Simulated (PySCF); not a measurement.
What revPBE and CAM-B3LYP cost for C7H11N

C7H11N (SMILES C=CC(C)C(C)C#N) has 19 atoms, and is taken here as neutral and with spin multiplicity 1. A run at the CAM-B3LYP/def2-SVPD level (248 basis functions) took 60 s in PySCF, on 1 thread of an Intel Xeon at 2.5 GHz. Every run below took under five minutes.

Neighbour distances: C–N 1.16 Å, C–C 1.33 to 1.55 Å, C–H 1.09 to 1.11 Å. Single points, computed with PySCF 2.14.0 (with in-house routines). Settings: density fitting. Hardware for each run: 1 thread of an Intel Xeon at 2.5 GHz.

Method     Basis                      Energy (hartree)  HOMO–LUMO gap (eV)  Dipole (D)  Wall time  Notes
revPBE     6-311G** (210 functions)   −328.07613        5.59                5.09        49 s       continuum solvent, dichloromethane
CAM-B3LYP  def2-SVPD (248 functions)  −327.67917        10.07               5.20        60 s       continuum solvent, chloroform

No cost ratio is given, since the runs differ in settings.

Each time is the wall time of a single run on a shared host, where other jobs can slow it. Results belong to these settings; their convergence is not shown here.
